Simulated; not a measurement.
# Si2H8O: results and run times by method

Si2H8O (SMILES [H][H].[SiH3]O[SiH3]) has 11 atoms, and is taken here as neutral and with spin multiplicity 1. A run at the CCSD(T)/def2-TZVPPD level (272 basis functions) needed 98 s, on 4 threads of an Arm Neoverse V1. Every run below took under five minutes.

Neighbour distances: Si–O 1.64 Å, Si–H 1.48 to 1.49 Å, H–H 0.75 Å. No bond of normal length joins H2 and Si2H6O, which come within 2.70 Å. Single points, computed with an electronic-structure code. Each run used 4 threads of an Arm Neoverse V1.

| Method | Basis | Energy (hartree) | Correlation energy (hartree) | Wall time | Notes |
| --- | --- | --- | --- | --- | --- |
| PBE-D4 | def2-TZVPPD (272 functions) | −658.71121 | – | 1.9 s |  |
| revPBE-D4 | def2-TZVPPD (272 functions) | −658.97836 | – | 2.1 s |  |
| B97M-V | def2-TZVPPD (272 functions) | −658.94174 | – | 8.5 s |  |
| r²SCAN-D4 | def2-TZVPPD (272 functions) | −659.01880 | – | 3.6 s |  |
| HF | STO-3G (31 functions) | −649.68039 | – | 0.10 s |  |
| B3LYP-D4 | def2-TZVPPD (272 functions) | −659.18373 | – | 2.9 s |  |
| HSE06-D4 | def2-TZVPPD (272 functions) | −658.76107 | – | 2.9 s |  |
| ωB97M-V | def2-TZVPPD (272 functions) | −659.02116 | – | 8.5 s |  |
| B2PLYP | def2-TZVPPD (272 functions) | −658.81970 | – | 5.5 s | 11 frozen orbitals |
| MP2 | def2-QZVPPD (482 functions) | −658.08663 | −0.56348 | 22 s | 11 frozen orbitals |
| CCSD(T) | def2-TZVPPD (272 functions) | −658.09384 | −0.59394 | 98 s | 11 frozen orbitals |

With matching settings and hardware, ωB97M-V/def2-TZVPPD took about 4.6 times as long as PBE-D4/def2-TZVPPD, B2PLYP/def2-TZVPPD about 3.0 times and CCSD(T)/def2-TZVPPD about 53 times. No ratio to PBE-D4/def2-TZVPPD is drawn for MP2/def2-QZVPPD, since the runs differ in settings.

The CCSD(T)/def2-TZVPPD run was launched with `dft run in.yaml --threads 4 --pin off --events-out ev --progress --plain --max-ram 9574MiB`.

Each time is the wall time of a single run on a host shared with other jobs, which makes it rough. The program was a development build of December 2026, and later builds may differ in speed. Unless noted, its times include a search for a lower state from other starts. Results belong to these settings; their convergence is not shown here.
